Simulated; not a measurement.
# The cost of calculations on Hf31InO64

The system is a supercell of composition Hf31InO64 with a charge of −1 per cell. A relaxation of the atoms at the HSE06 level (96 atoms, 1×1×1 shifted k mesh) finished in 78 s, on one NVIDIA GB200 GPU and 8 threads of an Arm Neoverse V2. Every run below took under five minutes.

Starting cell: 96 atoms, edges of 10.457, 10.035 and 10.083 Å, angles of 90°, 11.02 Å³ per atom. Relaxation of the atoms, computed with an electronic-structure code. Further output: populations and analysis of states. Settings: plane waves to 420 eV with PAW; a 1×1×1 shifted k mesh; no spin polarisation; symmetry off. HSE06 took 78 s on one NVIDIA GB200 GPU and 8 threads of an Arm Neoverse V2. Result: gap 6.27 eV.

Starting cell: 96 atoms, edges of 10.457, 10.035 and 10.083 Å, angles of 90°, 11.02 Å³ per atom. Its atoms' positions may differ from those above. Relaxation of the atoms, computed with an electronic-structure code. Further output: populations. Settings: plane waves to 420 eV with PAW; a 1×1×1 shifted k mesh; no spin polarisation; symmetry off. PBEsol took 5.6 s on one NVIDIA GB200 GPU and 8 threads of an Arm Neoverse V2. Result: gap 4.48 eV.

The HSE06 run was launched with `dft run in.yaml --threads 8 --pin off --max-ram 118750MiB --runs-dir r --events-out ev --progress --plain --backend cuda --devices 0, --max-vram 170GiB`.

Each time is the wall time of a single run on a host shared with other jobs, which makes it rough. Other jobs may have used the GPU too. The times of the program are those of a development build of December 2026. Gaps lie between the cell's highest filled and lowest empty level on the k mesh. Results belong to these settings; their convergence is not shown here.
